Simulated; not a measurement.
# The cost of calculations on C2H6NaSi

C2H6NaSi has 10 atoms, and is taken here with a charge of +1 and with spin multiplicity 1. A run at the r²SCAN-D4/def2-SVP level (91 basis functions) finished in 1.3 s, on 2 threads of an Intel Xeon at 2.7 GHz.

Neighbour distances include: Si–C 1.89 to 1.92 Å, Na–C 2.98 Å, C–C 1.52 Å, Si–H 1.45 Å. Single points, run with an electronic-structure code. Each one ran with 2 threads of an Intel Xeon at 2.7 GHz.
- r²SCAN-D4 (def2-SVP, 91 functions; no search from other starts): 1.3 s; energy −531.05346 hartree
- HF (STO-3G, 34 functions): 0.18 s; energy −523.64456 hartree

No cost ratio is given, since the runs differ in settings.

The r²SCAN-D4/def2-SVP run was launched with `dft run input.yaml --threads 2 --pin off --max-ram 4350MiB --events-out events.jsonl --progress --plain --runs-dir runs`.

Times are wall-clock times, each measured once on a host shared with other jobs, which makes it rough. The program was a development build of December 2026, and later builds may differ in speed. Unless noted, its times include a search for a lower state from other starts. The results hold for the settings shown, and need not be converged.
